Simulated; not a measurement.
# ZrHOF3: results and run times by method

ZrHOF3 has 6 atoms, and is taken here as neutral and with spin multiplicity 3, which need not be its ground state. A run at the PBE0-D4/def2-TZVP level (170 basis functions) needed 17 s, on 2 threads of an AMD EPYC 7R13 (Zen 3).

Neighbour distances: Zr–F 1.90 Å, Zr–O 1.90 Å, O–H 0.96 Å. Single points, computed with an electronic-structure code. Settings: def2-TZVP (170 functions); unrestricted; no search from other starts; core potential. Each one ran with 2 threads of an AMD EPYC 7R13 (Zen 3).
- PBE-D4 (started from an earlier run): 10 s; energy −422.29914 hartree
- r²SCAN-D4 (started from an earlier run): 19 s; energy −422.50120 hartree
- PBE0-D4: 17 s; energy −422.24773 hartree

No ratio to PBE-D4 is drawn for r²SCAN-D4 or PBE0-D4, because of different settings or a start from an earlier run.

The PBE0-D4 run was launched with `dft run in.yaml --threads 2 --pin off --events-out ev --progress --plain --max-ram 32768MiB --backend cpu`.

Times are wall-clock times, each measured once on a shared host, where other jobs can slow it. The times of the program are those of a development build of December 2026. Results belong to these settings; their convergence is not shown here.
